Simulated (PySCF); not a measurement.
# AsS2O2 at 2 levels of theory: results, times and hardware

AsS2O2 (SMILES [O-][As]([O-])(=S)[S-]) has 5 atoms, and is taken here with a charge of −3 and with spin multiplicity 1. An NMR calculation at the PBE0/pcSseg-1 level (123 basis functions) needed 6.0 s in PySCF, on 1 thread of an Arm Neoverse V2. Every run below took under a minute.

Neighbour distances: As–S 2.29 Å, As–O 1.69 Å. NMR calculations, computed with PySCF 2.14.0 (with in-house routines). Settings: density fitting. Hardware for each run: 1 thread of an Arm Neoverse V2.
- PBE0 (pcSseg-1, 123 functions; continuum solvent, dichloromethane): 6.0 s; HOMO–LUMO gap 5.64 eV
- WP04 (pcSseg-2, 221 functions): 16 s; HOMO–LUMO gap 4.09 eV

No ratio is drawn from the two times, since the runs differ in settings.

Times are wall-clock times, each measured once on a shared host, where other jobs can slow it. Results belong to these settings; their convergence is not shown here.
